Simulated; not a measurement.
# CH2GeO2: results and run times by method

CH2GeO2 (SMILES O=[C]1[O][GeH2]1) has 6 atoms, and is taken here as neutral and with spin multiplicity 1. A run at the CCSD(T)/def2-TZVPP level (169 basis functions) finished in 96 s, on 2 threads of an Intel Xeon at 2.5 GHz. Every run below took under five minutes.

Neighbour distances: Ge–O 1.97 Å, Ge–C 1.98 Å, C–O 1.18 to 1.28 Å, Ge–H 1.54 Å. Single points, run with an electronic-structure code. Each one ran with 2 threads of an Intel Xeon at 2.5 GHz.

| Method | Basis | Energy (hartree) | Correlation energy (hartree) | HOMO–LUMO gap (eV) | Dipole (D) | Wall time | Notes |
| --- | --- | --- | --- | --- | --- | --- | --- |
| BLYP-D4 | def2-TZVPP (169 functions) | −2266.85492 | – | 3.33 | – | 3.4 s |  |
| revPBE-D4 | def2-TZVPP (169 functions) | −2266.61650 | – | 3.39 | – | 3.2 s |  |
| B97M-V | def2-TZVPP (169 functions) | −2266.37943 | – | 3.70 | – | 12 s |  |
| r²SCAN-D4 | def2-TZVPP (169 functions) | −2266.71235 | – | 3.71 | 3.30 | 7.0 s | also forces |
| BHLYP-D4 | def2-TZVPP (169 functions) | −2266.68387 | – | 7.07 | – | 6.0 s |  |
| HSE06-D4 | def2-TZVPP (169 functions) | −2266.33717 | – | 4.47 | – | 6.5 s |  |
| PBE0-D4 | def2-TZVPP (169 functions) | −2266.34498 | – | 5.24 | – | 6.0 s |  |
| B2PLYP | def2-TZVPP (169 functions) | −2266.31499 | – | – | – | 10 s | 12 frozen orbitals |
| MP2 | def2-QZVPP (320 functions) | −2265.39142 | −1.18538 | – | – | 40 s | 12 frozen orbitals |
| RPA@PBE | def2-TZVPP (169 functions) | −2265.41562 | −1.33229 | – | – | 9.5 s | 12 frozen orbitals |
| CCSD(T) | def2-TZVPP (169 functions) | −2265.06939 | −0.91400 | – | – | 96 s | 12 frozen orbitals |

At the same numerical settings on the same kind of machine, B2PLYP/def2-TZVPP took about 2.9 times as long as BLYP-D4/def2-TZVPP, RPA@PBE/def2-TZVPP about 2.8 times and CCSD(T)/def2-TZVPP about 28 times. No ratio to BLYP-D4/def2-TZVPP is drawn for r²SCAN-D4/def2-TZVPP or MP2/def2-QZVPP, since the runs differ in settings.

The CCSD(T)/def2-TZVPP run was launched with `dft run in.yaml --threads 2 --pin off --events-out ev --progress --plain --max-ram 4352MiB`.

Times are wall-clock times, each measured once on a host shared with other jobs, which makes it rough. The program was a development build of December 2026, and later builds may differ in speed. Unless noted, its times include a search for a lower state from other starts. Results belong to these settings; their convergence is not shown here.
